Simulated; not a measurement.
# The cost of calculations on CHGeO

CHGeO (SMILES O=[C]=[GeH+]) has 4 atoms, and is taken here with a charge of +1 and with spin multiplicity 3, which need not be its ground state. A run at the PBE0/def2-TZVPD level (140 basis functions) finished in 15 s, on 1 thread of an AMD EPYC (Zen 3). Every run below took under a minute.

Neighbour distances: Ge–C 2.29 Å, C–O 1.13 Å, Ge–H 1.60 Å. Single point, run with an electronic-structure code. Settings: def2-TZVPD (140 functions); unrestricted. PBE0 took 15 s on 1 thread of an AMD EPYC (Zen 3). Result: energy −2190.17537 hartree.

Another geometry was used too. Neighbour distances: Ge–C 2.18 Å, C–O 1.11 Å, Ge–H 1.62 Å. Single point, computed with an electronic-structure code. Settings: def2-SVP (65 functions); unrestricted; no search from other starts. r²SCAN-D4 took 5.1 s on 1 thread of an AMD EPYC (Zen 3). Result: energy −2190.10083 hartree.

The PBE0/def2-TZVPD run was launched with `dft run input.yaml --threads 1 --pin off --max-ram 2610MiB --events-out events.jsonl --progress --plain --runs-dir runs`.

Times are wall-clock times, each measured once on a shared host, where other jobs can slow it. The times of the program are those of a development build of December 2026. Unless noted, its times include a search for a lower state from other starts. Results belong to these settings; their convergence is not shown here.
